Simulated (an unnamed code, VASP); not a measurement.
The cost of calculations on B3Si

The system is a crystal of composition B3Si. A run at the r²SCAN level (8 atoms, 12×12×6 k mesh) took 14 s in the unnamed code, on 1 thread of an AMD EPYC 9R45 (Zen 5).

Starting cell: 8 atoms, space group Cmcm, edges of 5.060, 5.060 and 5.607 Å, angles of 90°, 90° and 148°, 9.50 Å³ per atom. Relaxation of cell and atoms, computed with VASP 6.6.1. Settings: plane waves to 500 eV with PAW (B, Si); a 6×6×4 k mesh; no spin polarisation; PBE. Result: relaxed volume 9.54 Å³/atom, no gap.

Another cell: 8 atoms, space group Cmcm, edges of 4.915, 4.915 and 5.799 Å, angles of 90°, 90° and 147°, 9.54 Å³ per atom. Single point with forces and stress, computed with the unnamed code. Settings: plane waves to 500 eV with PAW; a 12×12×6 k mesh; no spin polarisation. r²SCAN took 14 s on 1 thread of an AMD EPYC 9R45 (Zen 5). Result: no gap, pressure −0.8 GPa, largest force 0.138 eV/Å.

The r²SCAN run was launched with:
    dft run input.yaml --threads 1 --pin off --max-ram 2560MiB --backend cpu --events-out ev --progress --plain --runs-dir out

Each time is the wall time of a single run on a shared host, where other jobs can slow it. The times of the unnamed code are those of a development build of December 2026. Results belong to these settings; their convergence is not shown here.
